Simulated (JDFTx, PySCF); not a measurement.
What G₀W₀@PBE0 cost for NaF

The system is NaF in a periodic box. A run at the G₀W₀@PBE0 level (2 atoms, 1×1×1 k mesh) took 8.2 s in PySCF, on 2 threads of an Intel Xeon at 2.7 GHz, building on an earlier run.

Cell: 2 atoms, edges of 11.000, 10.000 and 10.000 Å, angles of 90°. Single points, computed with PySCF 2.14.0. Settings: Gaussian basis pob-tzvp-rev2 (all-electron); a 1×1×1 k mesh; no spin polarisation; integrals read from an earlier run. Hardware for each run: 2 threads of an Intel Xeon at 2.7 GHz.

Method     Gap (eV)  Correlation energy (eV/atom)  Wall time  Notes
RPA@PBE    –         −5.857                        8.5 s      2 frozen bands; time includes a second solve with a finite-size correction
G₀W₀@PBE0  11.55     –                             8.2 s      2 frozen bands

No ratio is drawn from the two times, because of a start from an earlier run. The 11.55 eV of G₀W₀@PBE0 is a quasiparticle gap; its starting point has 7.02 eV.

The cell is the same as above. Single point with forces, run with JDFTx 1.7.0 (patched build). Settings: plane waves to 1197 eV with PseudoDojo-SR-PBE-0.5-standard with smoothed tails; a 1×1×1 k mesh; no spin polarisation. PBE result: gap 3.26 eV, largest force 0.348 eV/Å.

The G₀W₀@PBE0 run was launched with:
    OMP_NUM_THREADS=2 python -u run.py > log

Times are wall-clock times, each measured once on a shared host, where other jobs can slow it. Gaps lie between the cell's highest filled and lowest empty level on the k mesh. The results hold for the settings shown, and need not be converged.
